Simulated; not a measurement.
# SnH5: results and run times by method

SnH5 has 6 atoms, and is taken here as neutral and with spin multiplicity 2. A geometry optimisation at the BHLYP/def2-SVP level (51 basis functions) took 8.6 s, on 1 thread of an Intel Xeon 6975P-C (Granite Rapids).

Neighbour distances at the start: Sn–H 1.72 Å, H–H 0.72 Å. No bond of normal length joins SnH3 and H2, which come within 2.95 Å. Geometry optimisation, computed with an electronic-structure code. Settings: def2-SVP (51 functions); unrestricted; core potential. BHLYP took 8.6 s on 1 thread of an Intel Xeon 6975P-C (Granite Rapids). Result: energy −217.12258 hartree, dipole 0.31 D.

Neighbour distances at the start: Sn–H 1.73 Å, H–H 0.72 Å. No bond of normal length joins SnH3 and H2, which come within 2.94 Å. Geometry optimisation, run with an electronic-structure code. Settings: def2-SVP (51 functions); unrestricted; core potential. r²SCAN took 26 s on 1 thread of an Arm Neoverse V1. Result: energy −217.27470 hartree, dipole 0.24 D.

The BHLYP run was launched with `dft run input.yaml --threads 1 --pin off --max-ram 2048MiB --backend cpu --events-out ev --progress --plain --runs-dir out`.

Each time is the wall time of a single run on a host shared with other jobs, which makes it rough. The times of the program are those of a development build of December 2026. Unless noted, its times include a search for a lower state from other starts. The results hold for the settings shown, and need not be converged.
